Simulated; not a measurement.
# The cost of calculations on CH4LiNaSi

CH4LiNaSi (SMILES [Li][Na-][SiH+]C) has 8 atoms, and is taken here as neutral and with spin multiplicity 1. A run at the r²SCAN-D4/def2-SVP level (76 basis functions) took 2.3 s, on 1 thread of an Arm Neoverse V2. Every run below took under ten seconds.

Neighbour distances include: Na–Si 2.88 Å, Si–C 1.91 Å, Na–Li 2.62 Å, Si–H 1.49 Å. Single points, computed with an electronic-structure code. Each one ran with 1 thread of an Arm Neoverse V2.
- r²SCAN-D4 (def2-SVP, 76 functions; no search from other starts): 2.3 s; energy −499.45352 hartree
- HF (STO-3G, 32 functions): 0.14 s; energy −492.48664 hartree

No cost ratio is given, since the runs differ in settings.

The r²SCAN-D4/def2-SVP run was launched with `dft run input.yaml --threads 1 --pin off --max-ram 2610MiB --events-out events.jsonl --progress --plain --runs-dir runs`.

Each time is the wall time of a single run on a host shared with other jobs, which makes it rough. The times of the program are those of a development build of December 2026. Unless noted, its times include a search for a lower state from other starts. The results hold for the settings shown, and need not be converged.
